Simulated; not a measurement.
# Timings for GeSiNH6: r²SCAN, CCSD(T) and more

GeSiNH6 (SMILES [SiH3][NH][GeH2]) has 9 atoms, and is taken here as neutral and with spin multiplicity 2. A run at the CCSD(T)/def2-SVP level (94 basis functions) finished in 15 s, on 2 threads of an Intel Xeon Platinum 8259CL (Cascade Lake).

Neighbour distances include: Ge–N 1.87 Å, Si–N 1.76 Å, Ge–H 1.57 Å, Si–H 1.50 to 1.51 Å. Single points, run with an electronic-structure code. Settings: unrestricted. Hardware for each run: 2 threads of an Intel Xeon Platinum 8259CL (Cascade Lake).
- PBE0 (def2-TZVPD, 188 functions; also forces): 9.6 s; energy −2424.41512 hartree, dipole 0.82 D
- MP2 (def2-TZVPP, 205 functions; 15 frozen orbitals): 6.9 s; energy −2422.85617 hartree, correlation energy −0.58283 hartree
- CCSD(T) (def2-SVP, 94 functions; 15 frozen orbitals): 15 s; energy −2422.37710 hartree, correlation energy −0.54244 hartree

No ratio to PBE0/def2-TZVPD is drawn for MP2/def2-TZVPP or CCSD(T)/def2-SVP, since the runs differ in settings.

Another geometry was used too. Neighbour distances include: Ge–N 1.85 Å, Si–N 1.74 Å, Ge–H 1.57 to 1.58 Å, Si–H 1.46 to 1.47 Å. Single point, run with an electronic-structure code. Settings: def2-SVP (94 functions); unrestricted; no search from other starts. r²SCAN-D4 took 2.8 s on 2 threads of an Intel Xeon Platinum 8259CL (Cascade Lake). Result: energy −2424.36659 hartree.

The CCSD(T)/def2-SVP run was launched with `dft run input.yaml --threads 2 --pin off --max-ram 4350MiB --events-out events.jsonl --progress --plain --runs-dir runs`.

Times are wall-clock times, each measured once on a shared host, where other jobs can slow it. The times of the program are those of a development build of December 2026. Unless noted, its times include a search for a lower state from other starts. Results belong to these settings; their convergence is not shown here.
